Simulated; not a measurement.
# Timings for C2H5F3OZr: r²SCAN, PBE0 and more

C2H5F3OZr has 12 atoms, and is taken here as neutral and with spin multiplicity 1. A geometry optimisation at the PBE0-D4/def2-TZVP level (256 basis functions) finished in 3.2 min, on 4 threads of an Arm Neoverse V1. Every run below took under five minutes.

Neighbour distances include: Zr–F 1.86 Å, Zr–O 1.87 Å, Zr–C 2.73 to 2.84 Å, C–O 1.41 Å. Single points, run with an electronic-structure code. Each one ran with 2 threads of an Arm Neoverse V2.
- r²SCAN-D4 (def2-SVP, 140 functions; no search from other starts; core potential): 3.9 s; energy −500.79778 hartree, HOMO–LUMO gap 6.65 eV
- HF (STO-3G, 62 functions): 0.56 s; energy −3949.27006 hartree

No ratio is drawn from the two times, since the runs differ in settings.

Neighbour distances at the start include: Zr–F 1.86 Å, Zr–O 1.87 Å, Zr–C 2.73 to 2.84 Å, C–O 1.41 Å. Geometry optimisation, run with an electronic-structure code. Settings: def2-TZVP (256 functions); core potential. PBE0-D4 took 3.2 min on 4 threads of an Arm Neoverse V1. Result: energy −501.08354 hartree, dipole 3.20 D.

The PBE0-D4/def2-TZVP run was launched with `dft run in.yaml --threads 4 --pin off --events-out ev --progress --plain --max-ram 11315MiB`.

Times are wall-clock times, each measured once on a shared host, where other jobs can slow it. The program was a development build of December 2026, and later builds may differ in speed. Unless noted, its times include a search for a lower state from other starts. Results belong to these settings; their convergence is not shown here.
